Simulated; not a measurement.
Timings for MgSi48C47: PBEsol and HSE06

The system is a supercell of composition MgSi48C47 with a charge of −1 per cell. A run at the HSE06 level (96 atoms, 1×1×1 shifted k mesh) finished in 1.8 min, on one NVIDIA H100 GPU and 2 threads of an AMD EPYC 7R13 (Zen 3). Every run below took under five minutes.

Cell: 96 atoms, edges of 9.234, 10.663 and 10.076 Å, angles of 90°, 10.33 Å³ per atom. Single point with forces, populations and analysis of states, computed with an electronic-structure code. Settings: plane waves to 420 eV with PAW; a 1×1×1 shifted k mesh; spin-polarised; symmetry off. HSE06 took 1.8 min on one NVIDIA H100 GPU and 2 threads of an AMD EPYC 7R13 (Zen 3). Result: largest force 0.277 eV/Å.

At one k point in this cell, the results of HSE06 may be off.

Starting cell: 96 atoms, edges of 9.234, 10.663 and 10.076 Å, angles of 90°, 10.33 Å³ per atom. Its atoms' positions may differ from those above. Relaxation of the atoms, computed with an electronic-structure code. Further output: populations. Settings: plane waves to 420 eV with PAW; a 1×1×1 shifted k mesh; spin-polarised; symmetry off. PBEsol took 66 s on one NVIDIA H100 GPU and 2 threads of an AMD EPYC 7R13 (Zen 3). Result: gap 0.47 eV, net moment 1.00 μB.

The HSE06 run was launched with:
    dft run in.yaml --threads 2 --pin off --max-ram 30400MiB --runs-dir r --events-out ev --progress --plain --backend cuda --devices 0, --max-vram 18GiB

Times are wall-clock times, each measured once on a host shared with other jobs, which makes it rough. Other jobs may have used the GPU too. The times of the program are those of a development build of December 2026. With spin, its times can include a search for a lower state. Gaps lie between the cell's highest filled and lowest empty level on the k mesh. Results belong to these settings; their convergence is not shown here.
